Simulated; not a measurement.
How long does CCSD(T) take for CH8AlNOSi?

CH8AlNOSi (SMILES [NH2][Al]([OH])[CH2][SiH3]) has 13 atoms, and is taken here as neutral and with spin multiplicity 1. A run at the CCSD(T)/def2-TZVPP level (289 basis functions) needed 4.3 min, on 4 threads of an Arm Neoverse V1. Every run below took under five minutes.

Neighbour distances include: Al–O 1.70 Å, Al–N 1.77 Å, Si–C 1.86 Å, Al–C 1.94 Å. Single points, computed with an electronic-structure code. Hardware for each run: 4 threads of an Arm Neoverse V1.

Method     Basis                       Energy (hartree)  Correlation energy (hartree)  HOMO–LUMO gap (eV)  Dipole (D)  Wall time  Notes
LDA        def2-TZVPP (289 functions)  −701.40507        –                             5.06                –           1.6 s
BLYP-D4    def2-TZVPP (289 functions)  −704.98168        –                             4.98                –           2.8 s
B97M-V     def2-TZVPP (289 functions)  −704.85957        –                             5.52                –           11 s
r²SCAN-D4  def2-TZVPP (289 functions)  −704.87926        –                             5.86                1.97        6.0 s      also forces
BHLYP-D4   def2-TZVPP (289 functions)  −704.94396        –                             9.30                –           4.2 s
HSE06-D4   def2-TZVPP (289 functions)  −704.57243        –                             6.52                –           4.6 s
PBE0-D4    def2-TZVPP (289 functions)  −704.59483        –                             7.29                –           4.0 s
B2PLYP     def2-TZVPP (289 functions)  −704.65565        –                             –                   –           7.0 s      13 frozen orbitals
MP2        def2-QZVPP (551 functions)  −703.82781        −0.90336                      –                   –           37 s       13 frozen orbitals
RPA@PBE    def2-TZVPP (289 functions)  −704.24487        −1.40510                      –                   –           9.5 s      13 frozen orbitals
CCSD(T)    def2-TZVPP (289 functions)  −703.81892        −0.91964                      –                   –           4.3 min    13 frozen orbitals

With matching settings and hardware, B2PLYP/def2-TZVPP took about 4.2 times as long as LDA/def2-TZVPP, RPA@PBE/def2-TZVPP about 5.8 times and CCSD(T)/def2-TZVPP about 160 times. No ratio to LDA/def2-TZVPP is drawn for r²SCAN-D4/def2-TZVPP or MP2/def2-QZVPP, since the runs differ in settings.

Each time is the wall time of a single run on a shared host, where other jobs can slow it. The program was a development build of December 2026, and later builds may differ in speed. Unless noted, its times include a search for a lower state from other starts. Results belong to these settings; their convergence is not shown here.
